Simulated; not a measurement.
# GaPNHO: results and run times by method

GaPNHO has 5 atoms, and is taken here as neutral and with spin multiplicity 1. A run at the CCSD(T)/def2-TZVP level (153 basis functions) needed 15 s, on 2 threads of an Arm Neoverse V1.

Neighbour distances include: Ga–P 2.81 Å, Ga–O 2.15 Å, Ga–N 2.18 Å, P–O 1.55 Å. Single points, computed with an electronic-structure code. Hardware for each run: 2 threads of an Arm Neoverse V1.

| Method | Basis | Energy (hartree) | Correlation energy (hartree) | HOMO–LUMO gap (eV) | Dipole (D) | Wall time | Notes |
| --- | --- | --- | --- | --- | --- | --- | --- |
| PBE0 | def2-TZVPD (183 functions) | −2396.39713 | – | 4.24 | 2.21 | 5.4 s | also forces |
| CCSD(T) | def2-TZVP (153 functions) | −2394.83816 | −0.82300 | – | – | 15 s | 16 frozen orbitals |

No cost ratio is given, since the runs differ in settings.

The CCSD(T)/def2-TZVP run was launched with `dft run input.yaml --threads 2 --pin off --max-ram 4350MiB --events-out events.jsonl --progress --plain --runs-dir runs`.

Each time is the wall time of a single run on a host shared with other jobs, which makes it rough. The times of the program are those of a development build of December 2026. Unless noted, its times include a search for a lower state from other starts. Results belong to these settings; their convergence is not shown here.
